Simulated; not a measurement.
# What LDA and CCSD(T) cost for InH5SO3

InH5SO3 has 10 atoms, and is taken here as neutral and with spin multiplicity 1. A run at the CCSD(T)/def2-TZVPP level (255 basis functions) finished in 4.9 min, on 4 threads of an Arm Neoverse V2. Every run below took under ten minutes.

Neighbour distances: In–S 2.39 Å, In–O 1.98 to 2.34 Å, S–H 1.34 Å, O–H 0.96 to 0.98 Å. Single points, computed with an electronic-structure code. Settings: core potential. Hardware for each run: 4 threads of an Arm Neoverse V2.

| Method | Basis | Energy (hartree) | Correlation energy (hartree) | HOMO–LUMO gap (eV) | Dipole (D) | Wall time | Notes |
| --- | --- | --- | --- | --- | --- | --- | --- |
| LDA | def2-TZVPP (255 functions) | −813.89778 | – | 3.93 | – | 1.3 s |  |
| revPBE-D4 | def2-TZVPP (255 functions) | −817.13819 | – | 4.13 | – | 2.0 s |  |
| B97M-V | def2-TZVPP (255 functions) | −817.04853 | – | 4.58 | – | 8.5 s |  |
| r²SCAN-D4 | def2-TZVPP (255 functions) | −817.15799 | – | 4.65 | 1.49 | 4.6 s | also forces |
| HF | def2-SVPD (168 functions) | −814.04090 | – | – | 1.65 | 1.9 s | also forces |
| HSE06-D4 | def2-TZVPP (255 functions) | −816.82435 | – | 5.47 | – | 3.3 s |  |
| LC-ωPBE | def2-TZVPP (255 functions) | −817.01130 | – | 11.21 | – | 2.6 s |  |
| PBE0-D4 | def2-TZVPP (255 functions) | −816.84361 | – | 6.24 | – | 3.1 s |  |
| B2PLYP | def2-TZVPP (255 functions) | −816.73620 | – | – | – | 6.5 s | 12 frozen orbitals |
| MP2 | def2-QZVPP (473 functions) | −815.95831 | −1.48710 | – | – | 20 s | 12 frozen orbitals |
| RPA@PBE | def2-TZVPP (255 functions) | −816.21434 | −1.84544 | – | – | 7.0 s | 12 frozen orbitals |
| CCSD(T) | def2-TZVPP (255 functions) | −815.72547 | −1.27839 | – | – | 4.9 min | 12 frozen orbitals |

With matching settings and hardware, B2PLYP/def2-TZVPP took about 5.0 times as long as LDA/def2-TZVPP, RPA@PBE/def2-TZVPP about 5.4 times and CCSD(T)/def2-TZVPP about 230 times. No ratio to LDA/def2-TZVPP is drawn for r²SCAN-D4/def2-TZVPP or MP2/def2-QZVPP, since the runs differ in settings.

The CCSD(T)/def2-TZVPP run was launched with `dft run in.yaml --threads 4 --pin off --events-out ev --progress --plain --max-ram 10444MiB`.

Each time is the wall time of a single run on a host shared with other jobs, which makes it rough. The program was a development build of December 2026, and later builds may differ in speed. Unless noted, its times include a search for a lower state from other starts. The results hold for the settings shown, and need not be converged.
